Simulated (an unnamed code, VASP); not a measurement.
What r²SCAN cost for NaBrF4

The system is a crystal of composition NaBrF4. A relaxation of cell and atoms at the r²SCAN+rVV10 level (12 atoms, 6×6×6 k mesh) finished in 43 s in the unnamed code, on 4 threads of an Intel Xeon 6975P-C (Granite Rapids).

Starting cell: 12 atoms, space group I4/mcm, edges of 6.621 Å, angles of 128.2°, 128.2° and 76.3°, 14.51 Å³ per atom. Relaxation of cell and atoms, run with the unnamed code. Further output: fields on a grid. Settings: plane waves to 500 eV with PAW; a 6×6×6 k mesh; no spin polarisation. r²SCAN+rVV10 took 43 s on 4 threads of an Intel Xeon 6975P-C (Granite Rapids). Result: relaxed volume 13.78 Å³/atom, gap 3.53 eV.

The cell is the same as at the start above. Single point with forces, stress and fields on a grid, run with VASP 6.6.1. Settings: plane waves to 600 eV with PAW (Br, F, Na_pv); a 6×6×6 k mesh; no spin polarisation; PBEsol with 1 MPI rank on an AMD EPYC (Zen 5). Result: gap 2.98 eV, pressure −0.1 GPa, largest force 0.058 eV/Å.

The r²SCAN+rVV10 run was launched with:
    dft run input.yaml --threads 4 --pin off --max-ram 4608MiB --backend cpu --events-out ev --progress --plain --runs-dir out

Times are wall-clock times, each measured once on a host shared with other jobs, which makes it rough. The times of the unnamed code are those of a development build of December 2026. Gaps are read on the k mesh, which can miss the band edges. Results belong to these settings; their convergence is not shown here.
